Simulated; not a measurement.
# How long does CCSD(T) take for CF5MoNO?

CF5MoNO has 9 atoms, and is taken here as neutral and with spin multiplicity 1. A run at the CCSD(T)/def2-SVP level (143 basis functions) took 14 s, on one NVIDIA H100 GPU and 2 threads of an AMD EPYC 7R13 (Zen 3), building on an earlier run. Every run below took under a minute.

Neighbour distances: Mo–F 1.85 Å, Mo–N 1.93 Å, C–O 1.17 Å, C–N 1.22 Å. Single points, computed with an electronic-structure code. Settings: no search from other starts.

| Method | Basis | Energy (hartree) | Correlation energy (hartree) | HOMO–LUMO gap (eV) | Dipole (D) | Wall time | Hardware | Notes |
| --- | --- | --- | --- | --- | --- | --- | --- | --- |
| PBE-D4 | def2-TZVP (288 functions) | −735.45068 | – | 2.87 | – | 11 s | 1 × NVIDIA H100 + 2 threads, AMD EPYC 7R13 (Zen 3) | core potential; started from an earlier run |
| B97M-V | def2-TZVP (288 functions) | −735.83180 | – | 3.12 | – | 9.5 s | 1 × NVIDIA H100 + 2 threads, AMD EPYC 7R13 (Zen 3) | core potential; started from an earlier run |
| r²SCAN-D4 | def2-TZVP (288 functions) | −735.80271 | – | 3.08 | – | 10 s | 1 × NVIDIA H100 + 2 threads, AMD EPYC 7R13 (Zen 3) | core potential; started from an earlier run |
| HF | STO-3G (67 functions) | −4591.24058 | – | 11.01 | – | 0.85 s | 2 threads, AMD EPYC 7R13 (Zen 3) |  |
| B3LYP-D4 | def2-TZVP (288 functions) | −736.04500 | – | 4.27 | – | 9.0 s | 1 × NVIDIA H100 + 2 threads, AMD EPYC 7R13 (Zen 3) | core potential; started from an earlier run |
| LC-ωPBE | def2-TZVP (288 functions) | −735.60745 | – | 9.18 | – | 6.0 s | 1 × NVIDIA H100 + 2 threads, AMD EPYC 7R13 (Zen 3) | core potential; started from an earlier run |
| PBE0 | def2-SVPD (212 functions) | −734.54431 | – | – | 2.06 | 9.0 s | 2 threads, AMD EPYC 7R13 (Zen 3) | core potential; also forces |
| MP2 | def2-TZVP (288 functions) | −734.64313 | −2.37442 | – | – | 14 s | 1 × NVIDIA H100 + 2 threads, AMD EPYC 7R13 (Zen 3) | 8 frozen orbitals; core potential; started from an earlier run |
| RPA@PBE | def2-TZVP (288 functions) | −735.52484 | −3.44065 | – | – | 14 s | 1 × NVIDIA H100 + 2 threads, AMD EPYC 7R13 (Zen 3) | 8 frozen orbitals; core potential; started from an earlier run |
| CCSD(T) | def2-SVP (143 functions) | −733.28178 | −1.87841 | – | – | 14 s | 1 × NVIDIA H100 + 2 threads, AMD EPYC 7R13 (Zen 3) | 8 frozen orbitals; core potential; started from an earlier run |

No ratio to PBE-D4/def2-TZVP is drawn for the higher levels, because of different hardware or settings or a start from an earlier run.

The CCSD(T)/def2-SVP run was launched with `dft run in.yaml --threads 2 --pin off --events-out ev --progress --plain --max-ram 32768MiB --backend cuda --devices 0, --max-vram 18GiB`.

Each time is the wall time of a single run on a host shared with other jobs, which makes it rough. Other jobs may have used the GPU too. The times of the program are those of a development build of December 2026. Results belong to these settings; their convergence is not shown here.
